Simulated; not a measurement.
How long does ωB97X take for C2H6SSi?

C2H6SSi has 10 atoms, and is taken here with a charge of −1 and with spin multiplicity 2. A run at the ωB97X/aug-cc-pVDZ level (154 basis functions) finished in 67 s, on 2 threads of an AMD EPYC 9R45 (Zen 5). Every run below took under five minutes.

Neighbour distances include: Si–S 2.59 Å, C–S 1.83 Å, Si–C 1.88 Å, Si–H 1.49 Å. Single point with forces, computed with an electronic-structure code. Settings: aug-cc-pVDZ (154 functions); unrestricted. ωB97X took 67 s on 2 threads of an AMD EPYC 9R45 (Zen 5). Result: energy −767.43974 hartree.

Another geometry was used too. Neighbour distances include: Si–S 2.60 Å, C–S 1.81 to 1.84 Å, Si–C 1.94 to 1.99 Å, Si–H 1.56 to 1.60 Å. The geometry need not be a minimum. Single point with forces, computed with an electronic-structure code. Settings: aug-cc-pVDZ (154 functions); unrestricted. r²SCANh took 25 s on 2 threads of an AMD EPYC 9R45 (Zen 5). Result: energy −767.34737 hartree.

The ωB97X run was launched with:
    dft run in.yaml --threads 2 --pin off --events-out ev --progress --plain --max-ram 4352MiB

Each time is the wall time of a single run on a host shared with other jobs, which makes it rough. The times of the program are those of a development build of December 2026. Unless noted, its times include a search for a lower state from other starts. Results belong to these settings; their convergence is not shown here.
